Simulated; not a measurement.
# CoHO: results and run times by method

CoHO has 3 atoms, and is taken here with a charge of +1 and with spin multiplicity 2. A run at the B2PLYP/def2-QZVPP level (187 basis functions) took 23 s, on one NVIDIA H100 GPU and 2 threads of an AMD EPYC 7R13 (Zen 3).

Neighbour distances: Co–O 1.72 Å, O–H 0.97 Å. Single points, computed with an electronic-structure code.

| Method | Basis | Energy (hartree) | Correlation energy (hartree) | Wall time | Hardware | Notes |
| --- | --- | --- | --- | --- | --- | --- |
| LDA | def2-SVP (50 functions) | −1454.88007 | – | 14 s | 1 thread, AMD EPYC 7R43 (Zen 3) | unrestricted |
| PBE | def2-SVP (50 functions) | −1457.68810 | – | 33 s | 1 thread, AMD EPYC 7R43 (Zen 3) | unrestricted |
| r²SCAN | def2-SVP (50 functions) | −1457.95784 | – | 79 s | 1 thread, AMD EPYC 7R43 (Zen 3) | unrestricted |
| HF | def2-SVP (50 functions) | −1456.26235 | – | 9.5 s | 1 thread, AMD EPYC 7R43 (Zen 3) | unrestricted |
| B3LYP | def2-SVP (50 functions) | −1458.03845 | – | 29 s | 1 thread, AMD EPYC 7R43 (Zen 3) | unrestricted |
| PBE0 | def2-SVP (50 functions) | −1457.68999 | – | 57 s | 1 thread, AMD EPYC 7R43 (Zen 3) | unrestricted |
| ωB97M-V | def2-SVP (50 functions) | −1457.89472 | – | 3.7 min | 1 thread, AMD EPYC 7R43 (Zen 3) | unrestricted |
| B2PLYP | def2-SVP (50 functions) | −1457.62132 | – | 29 s | 1 thread, AMD EPYC 7R43 (Zen 3) | 10 frozen orbitals; unrestricted |
| B2PLYP | def2-QZVPP (187 functions) | −1458.00594 | – | 23 s | 1 × NVIDIA H100 + 2 threads, AMD EPYC 7R13 (Zen 3) | 10 frozen orbitals; unrestricted |
| MP2 | 6-31G (40 functions) | −1456.52718 | −0.24394 | 14 s | 1 thread, AMD EPYC 7R43 (Zen 3) | 10 frozen orbitals; unrestricted |
| RPA@PBE | def2-SVP (50 functions) | −1456.80404 | −0.62586 | 52 s | 1 thread, AMD EPYC 7R43 (Zen 3) | 10 frozen orbitals; unrestricted |
| CCSD(T) | def2-SVP (50 functions) | −1456.62597 | −0.39846 | 1.9 min | 1 thread, AMD EPYC 7R43 (Zen 3) | 10 frozen orbitals; restricted open-shell |

No ratio to PBE/def2-SVP is drawn for the higher levels, because of different hardware or settings or searches for a lower state. ⟨S²⟩ of the unrestricted determinant reaches 1.76, against 0.75 for a pure spin state. The T1 diagnostic reaches 0.086, so coupled cluster is less dependable here than usual.

The B2PLYP/def2-QZVPP run was launched with `dft run in.yaml --threads 2 --pin off --events-out ev --progress --plain --max-ram 24576MiB --backend cuda --devices 0, --max-vram 18GiB`.

Times are wall-clock times, each measured once on a shared host, where other jobs can slow it. Other jobs may have used the GPU too. The times of the program are those of a development build of December 2026. Unless noted, its times include a search for a lower state from other starts. The results hold for the settings shown, and need not be converged.
